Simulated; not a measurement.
# Timings for C6H13B: r²SCAN, CCSD(T) and more

C6H13B (SMILES BC1(C)CCCC1) has 20 atoms, and is taken here as neutral and with spin multiplicity 1. A run at the CCSD(T)/def2-SVP level (163 basis functions) needed 2.1 min, on 2 threads of an Intel Xeon at 2.5 GHz (Skylake/Cascade Lake). Every run below took under five minutes.

Neighbour distances: C–C 1.53 to 1.59 Å, B–C 1.55 Å, C–H 1.11 to 1.14 Å, B–H 1.22 Å. Single points, computed with an electronic-structure code. Each one ran with 2 threads of an Intel Xeon at 2.5 GHz (Skylake/Cascade Lake).

| Method | Basis | Energy (hartree) | Correlation energy (hartree) | Wall time | Notes |
| --- | --- | --- | --- | --- | --- |
| MP2 | def2-TZVPP (399 functions) | −260.66910 | −1.15138 | 59 s | 7 frozen orbitals |
| CCSD(T) | def2-SVP (163 functions) | −260.31006 | −1.06733 | 2.1 min | 7 frozen orbitals |

No ratio is drawn from the two times, since the runs differ in settings.

Another geometry was used too. Neighbour distances: C–C 1.53 to 1.55 Å, B–C 1.58 Å, C–H 1.09 Å, B–H 1.17 Å. Single point, computed with an electronic-structure code. Settings: def2-SVP (163 functions); no search from other starts. r²SCAN-D4 took 8.4 s on 2 threads of an Intel Xeon at 2.5 GHz (Skylake/Cascade Lake). Result: energy −260.92636 hartree, HOMO–LUMO gap 5.26 eV.

The CCSD(T)/def2-SVP run was launched with `dft run input.yaml --threads 2 --pin off --max-ram 5220MiB --events-out events.jsonl --progress --plain --runs-dir runs`.

Each time is the wall time of a single run on a host shared with other jobs, which makes it rough. The times of the program are those of a development build of December 2026. Unless noted, its times include a search for a lower state from other starts. Results belong to these settings; their convergence is not shown here.
